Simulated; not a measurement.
# How long does r²SCAN take for BSi4NH12?

BSi4NH12 (SMILES [SiH3]BN([SiH3])[SiH2][SiH3]) has 18 atoms, and is taken here as neutral and with spin multiplicity 1. A run at the r²SCAN-D4/def2-SVP level (160 basis functions) needed 4.5 s, on 2 threads of an Arm Neoverse V2. Every run below took under ten seconds.

Neighbour distances include: Si–Si 2.31 Å, Si–N 1.75 to 1.78 Å, B–Si 1.96 Å, B–N 1.41 Å. Single points, computed with an electronic-structure code. Each one ran with 2 threads of an Arm Neoverse V2.
- r²SCAN-D4 (def2-SVP, 160 functions; no search from other starts): 4.5 s; energy −1244.23315 hartree, HOMO–LUMO gap 4.97 eV
- HF (STO-3G, 58 functions): 0.36 s; energy −1227.61527 hartree

No cost ratio is given, since the runs differ in settings.

The r²SCAN-D4/def2-SVP run was launched with `dft run input.yaml --threads 2 --pin off --max-ram 6090MiB --events-out events.jsonl --progress --plain --runs-dir runs`.

Each time is the wall time of a single run on a shared host, where other jobs can slow it. The times of the program are those of a development build of December 2026. Unless noted, its times include a search for a lower state from other starts. Results belong to these settings; their convergence is not shown here.
